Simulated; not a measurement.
# The cost of calculations on CBF

CBF (SMILES [C+]#[B-]F) has 3 atoms, and is taken here as neutral and with spin multiplicity 3, which need not be its ground state. A run at the CCSD(T)/def2-TZVPP level (93 basis functions) needed 12 s, on 1 thread of an Arm Neoverse N1. Every run below took under a minute.

Neighbour distances: B–F 1.29 Å, B–C 1.47 Å. Single points, run with an electronic-structure code. Settings: unrestricted. Hardware for each run: 1 thread of an Arm Neoverse N1.
- PBE0 (def2-TZVPD, 114 functions; also forces): 5.1 s; energy −162.52568 hartree, dipole 2.71 D
- CCSD(T) (def2-TZVPP, 93 functions; 3 frozen orbitals): 12 s; energy −162.39993 hartree, correlation energy −0.45933 hartree

No ratio is drawn from the two times, since the runs differ in settings.

The CCSD(T)/def2-TZVPP run was launched with `dft run input.yaml --threads 1 --pin off --max-ram 2610MiB --events-out events.jsonl --progress --plain --runs-dir runs`.

Each time is the wall time of a single run on a shared host, where other jobs can slow it. The times of the program are those of a development build of December 2026. Unless noted, its times include a search for a lower state from other starts. Results belong to these settings; their convergence is not shown here.
